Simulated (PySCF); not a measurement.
C7H8O2: results and run times by method

C7H8O2 (SMILES OCc1cccc(O)c1) has 17 atoms, and is taken here as neutral and with spin multiplicity 1. An NMR calculation at the B3LYP/pcSseg-1 level (193 basis functions) took 25 s in PySCF, on 1 thread of an AMD EPYC 7B13 (Zen 3). Every run below took under a minute.

Neighbour distances: C–O 1.36 to 1.41 Å, C–C 1.38 to 1.51 Å, O–H 0.96 Å, C–H 1.08 to 1.10 Å. NMR calculations, computed with PySCF 2.14.0 (with in-house routines). Settings: density fitting.

Method  Basis                     Mean C shielding (ppm)  Mean H shielding (ppm)  HOMO–LUMO gap (eV)  Wall time  Hardware
B3LYP   pcSseg-1 (193 functions)  54.4                    26.54                   5.83                25 s       1 thread, AMD EPYC 7B13 (Zen 3)
PBE0    MINI (53 functions)       122.5                   25.29                   5.99                8.7 s      1 thread, Arm Neoverse N1

No cost ratio is given, since the runs differ in hardware and settings.

Each time is the wall time of a single run on a shared host, where other jobs can slow it. Results belong to these settings; their convergence is not shown here.
